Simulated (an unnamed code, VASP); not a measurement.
# What PBE and HSE06 cost for CaCdO2

The system is a crystal of composition CaCdO2. A run at the HSE06 level (4 atoms, 6×6×4 k mesh) needed 87 s in the unnamed code, on 2 threads of an Arm Neoverse V1.

Cell: 4 atoms, space group P4/mmm, edges of 3.358, 3.358 and 4.737 Å, angles of 90°, 13.35 Å³ per atom. Single points with forces, stress and bands on a path, run with the unnamed code. Settings: no spin polarisation. Each run used 2 threads of an Arm Neoverse V1.

| Method | Basis | k mesh | Gap (eV) | Pressure (GPa) | Wall time |
| --- | --- | --- | --- | --- | --- |
| PBE | PAW, 420 eV | 8×8×6 | 0.46 | 3.9 | 4.1 s |
| r²SCAN | PAW, 500 eV | 8×8×6 | 1.01 | 0.0 | 9.2 s |
| HF | PAW, 420 eV | 6×6×4 | 9.95 | 4.0 | 91 s |
| HSE06 | PAW, 420 eV | 6×6×4 | 1.79 | 0.1 | 87 s |
| PBE0 | PAW, 420 eV | 6×6×4 | 2.47 | 0.0 | 82 s |

On like hardware and at like settings, PBE0 took about 0.90 times as long as HF. A ratio under one can come from fewer iterations or a quieter host. No ratio to HF is drawn for HSE06, because of possibly different loads on the hosts.

The cell is the same as above. Single points with forces and stress, computed with VASP 6.6.1. Settings: an 8×8×6 k mesh; no spin polarisation. Hardware for each run: 1 MPI rank on an Intel Xeon Platinum 8375C (Ice Lake).

| Method | Basis | Gap (eV) | Pressure (GPa) |
| --- | --- | --- | --- |
| PBE | PAW (Ca_sv, Cd, O), 600 eV | 0.45 | 4.7 |
| r²SCAN | PAW (Ca_sv, Cd, O), 660 eV | 0.98 | 1.2 |

The starting cell is the same as above. Relaxation of cell and atoms, run with the unnamed code. Settings: plane waves to 420 eV with PAW; a 6×6×4 k mesh; no spin polarisation. HSE06 took 1.9 min on 2 threads of an Arm Neoverse V1. Result: relaxed volume 13.36 Å³/atom, gap 1.78 eV.

Starting cell: 4 atoms, space group P4/mmm, edges of 3.394, 3.394 and 4.787 Å, angles of 90°, 13.79 Å³ per atom. Relaxations of cell and atoms, run with the unnamed code. Settings: an 8×8×6 k mesh; no spin polarisation. Each run used 2 threads of an Arm Neoverse V1.

| Method | Basis | Relaxed volume (Å³/atom) | Gap (eV) | Wall time |
| --- | --- | --- | --- | --- |
| LDA | PAW, 420 eV | 12.69 | 0.47 | 14 s |
| r²SCAN | PAW, 500 eV | 13.35 | 1.01 | 28 s |

No cost ratio is given, since the runs differ in settings.

The HSE06 (single point) run was launched with `dft run input.yaml --threads 2 --pin off --max-ram 2211MiB --backend cpu --events-out ev --progress --plain --runs-dir out`.

Times are wall-clock times, each measured once on a host shared with other jobs, which makes it rough. The times of the unnamed code are those of a development build of December 2026. Gaps are read on the k mesh, which can miss the band edges. Results belong to these settings; their convergence is not shown here.
